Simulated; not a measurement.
# ScHf2O2 at 2 levels of theory: results, times and hardware

The system is a crystal of composition ScHf2O2. A run at the r²SCAN level (10 atoms, 12×12×2 k mesh) needed 73 s, on 1 thread of an AMD EPYC 7R43 (Zen 3).

Cell: 10 atoms, space group P6_3/mmc, edges of 3.189, 3.189 and 15.776 Å, angles of 90°, 90° and 120°, 13.90 Å³ per atom. Single points with forces and stress, run with an electronic-structure code. Settings: no spin polarisation. Hardware for each run: 1 thread of an AMD EPYC 7R43 (Zen 3).
- PBE (plane waves to 420 eV with PAW; 6×6×2 mesh): 20 s; no gap, pressure 0.0 GPa, largest force 0.022 eV/Å
- r²SCAN (plane waves to 500 eV with PAW; 12×12×2 mesh): 73 s; no gap, pressure −3.4 GPa, largest force 0.082 eV/Å

No ratio is drawn from the two times, since the runs differ in settings.

The r²SCAN run was launched with `dft run input.yaml --threads 1 --pin off --max-ram 2560MiB --backend cpu --events-out ev --progress --plain --runs-dir out`.

Times are wall-clock times, each measured once on a shared host, where other jobs can slow it. The program was a development build of December 2026, and later builds may differ in speed. Results belong to these settings; their convergence is not shown here.
